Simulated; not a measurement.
# C4HF3O2: results and run times by method

C4HF3O2 (SMILES O=CC(=O)C(F)=C(F)F) has 10 atoms, and is taken here as neutral and with spin multiplicity 1. A run at the r²SCAN-D4/def2-SVP level (131 basis functions) finished in 1.7 s, on 4 threads of an Arm Neoverse V1.

Neighbour distances: C–F 1.31 to 1.34 Å, C–O 1.19 to 1.20 Å, C–C 1.34 to 1.53 Å, C–H 1.10 Å. Single points, run with an electronic-structure code. Hardware for each run: 4 threads of an Arm Neoverse V1.
- r²SCAN-D4 (def2-SVP, 131 functions; no search from other starts): 1.7 s; energy −602.18082 hartree
- HF (STO-3G, 46 functions): 0.20 s; energy −591.88952 hartree

No cost ratio is given, since the runs differ in settings.

The r²SCAN-D4/def2-SVP run was launched with `dft run input.yaml --threads 4 --pin off --max-ram 7830MiB --events-out events.jsonl --progress --plain --runs-dir runs`.

Each time is the wall time of a single run on a shared host, where other jobs can slow it. The program was a development build of December 2026, and later builds may differ in speed. Unless noted, its times include a search for a lower state from other starts. Results belong to these settings; their convergence is not shown here.
